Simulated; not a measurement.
# The cost of calculations on SiNH4SCl

SiNH4SCl (SMILES N[SiH](S)Cl) has 8 atoms, and is taken here as neutral and with spin multiplicity 1. A run at the CCSD(T)/def2-TZVPP level (213 basis functions) finished in 84 s, on 2 threads of an Arm Neoverse V2.

Neighbour distances include: Si–Cl 2.07 Å, Si–S 2.12 Å, Si–N 1.69 Å, S–H 1.34 Å. Single points, run with an electronic-structure code. Hardware for each run: 2 threads of an Arm Neoverse V2.

| Method | Basis | Energy (hartree) | Correlation energy (hartree) | HOMO–LUMO gap (eV) | Dipole (D) | Wall time | Notes |
| --- | --- | --- | --- | --- | --- | --- | --- |
| LDA | def2-TZVPP (213 functions) | −1200.74196 | – | 5.55 | – | 1.6 s |  |
| revPBE-D4 | def2-TZVPP (213 functions) | −1205.00859 | – | 5.65 | – | 2.6 s |  |
| B97M-V | def2-TZVPP (213 functions) | −1204.92437 | – | 6.24 | – | 11 s |  |
| r²SCAN-D4 | def2-TZVPP (213 functions) | −1205.11586 | – | 6.23 | 1.50 | 6.5 s | also forces |
| HSE06-D4 | def2-TZVPP (213 functions) | −1204.73251 | – | 7.01 | – | 4.1 s |  |
| PBE0-D4 | def2-TZVPP (213 functions) | −1204.75749 | – | 7.79 | – | 4.0 s |  |
| r²SCANh-D4 | def2-TZVPP (213 functions) | −1205.10864 | – | 7.02 | – | 6.5 s |  |
| PBE-QIDH | def2-TZVPP (213 functions) | −1204.49290 | – | – | – | 6.5 s | 16 frozen orbitals |
| MP2 | def2-QZVPP (387 functions) | −1203.72977 | −0.76379 | – | – | 20 s | 16 frozen orbitals |
| RPA@PBE | def2-TZVPP (213 functions) | −1204.05156 | −1.17279 | – | – | 4.8 s | 16 frozen orbitals |
| CCSD(T) | def2-TZVPP (213 functions) | −1203.71299 | −0.78312 | – | – | 84 s | 16 frozen orbitals |

On like hardware and at like settings, PBE-QIDH/def2-TZVPP took about 4.2 times as long as LDA/def2-TZVPP, RPA@PBE/def2-TZVPP about 3.1 times and CCSD(T)/def2-TZVPP about 54 times. No ratio to LDA/def2-TZVPP is drawn for r²SCAN-D4/def2-TZVPP or MP2/def2-QZVPP, since the runs differ in settings.

The CCSD(T)/def2-TZVPP run was launched with `dft run in.yaml --threads 2 --pin off --events-out ev --progress --plain --max-ram 4352MiB`.

Each time is the wall time of a single run on a host shared with other jobs, which makes it rough. The times of the program are those of a development build of December 2026. Unless noted, its times include a search for a lower state from other starts. Results belong to these settings; their convergence is not shown here.
